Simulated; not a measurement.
# How long does r²SCAN take for SrHg3?

The system is a crystal of composition SrHg3. A relaxation of cell and atoms at the r²SCAN level (4 atoms, 10×10×10 k mesh) took 1.7 min, on 1 thread of a virtual AMD Turin (Zen 5). Every run below took under five minutes.

Starting cell: 4 atoms, space group Fm-3m, edges of 5.490 Å, angles of 60°, 29.25 Å³ per atom. Relaxations of cell and atoms, computed with an electronic-structure code. Settings: a 10×10×10 k mesh; no spin polarisation.

| Method | Basis | Relaxed volume (Å³/atom) | Gap (eV) | Wall time | Hardware |
| --- | --- | --- | --- | --- | --- |
| PBE | PAW, 420 eV | 27.85 | none | 67 s | 1 thread, Intel Xeon Platinum 8259CL (Cascade Lake) |
| r²SCAN | PAW, 500 eV | 26.73 | none | 1.7 min | 1 thread, virtual AMD Turin (Zen 5) |

No ratio is drawn from the two times, since the runs differ in hardware and settings.

The r²SCAN run was launched with `dft run input.yaml --threads 1 --pin off --max-ram 3072MiB --backend cpu --events-out ev --progress --plain --runs-dir out`.

Each time is the wall time of a single run on a host shared with other jobs, which makes it rough. The times of the program are those of a development build of December 2026. The results hold for the settings shown, and need not be converged.
